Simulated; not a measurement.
# Timings for AlBGeH4: r²SCAN, CCSD(T) and more

AlBGeH4 has 7 atoms, and is taken here as neutral and with spin multiplicity 1. A run at the CCSD(T)/def2-TZVP level (140 basis functions) needed 33 s, on 1 thread of an Arm Neoverse V1. Every run below took under a minute.

Neighbour distances include: Al–Ge 3.00 Å, B–Ge 2.11 Å, Al–B 2.26 Å, Ge–H 1.66 Å. Single points, computed with an electronic-structure code. Each one ran with 1 thread of an Arm Neoverse V1.
- PBE0 (def2-TZVPD, 170 functions; also forces): 8.7 s; energy −2346.23026 hartree, HOMO–LUMO gap 3.15 eV, dipole 0.63 D
- CCSD(T) (def2-TZVP, 140 functions; 15 frozen orbitals): 33 s; energy −2344.71875 hartree, correlation energy −0.48309 hartree

No cost ratio is given, since the runs differ in settings.

Another geometry was used too. Neighbour distances include: Al–Ge 2.40 Å, B–Ge 2.32 Å, Al–B 2.24 Å, Ge–H 1.73 Å. Single point, computed with an electronic-structure code. Settings: def2-SVP (84 functions); no search from other starts. r²SCAN-D4 took 3.3 s on 1 thread of an Arm Neoverse V1. Result: energy −2346.19844 hartree.

The CCSD(T)/def2-TZVP run was launched with `dft run input.yaml --threads 1 --pin off --max-ram 2610MiB --events-out events.jsonl --progress --plain --runs-dir runs`.

Times are wall-clock times, each measured once on a shared host, where other jobs can slow it. The times of the program are those of a development build of December 2026. Unless noted, its times include a search for a lower state from other starts. The results hold for the settings shown, and need not be converged.
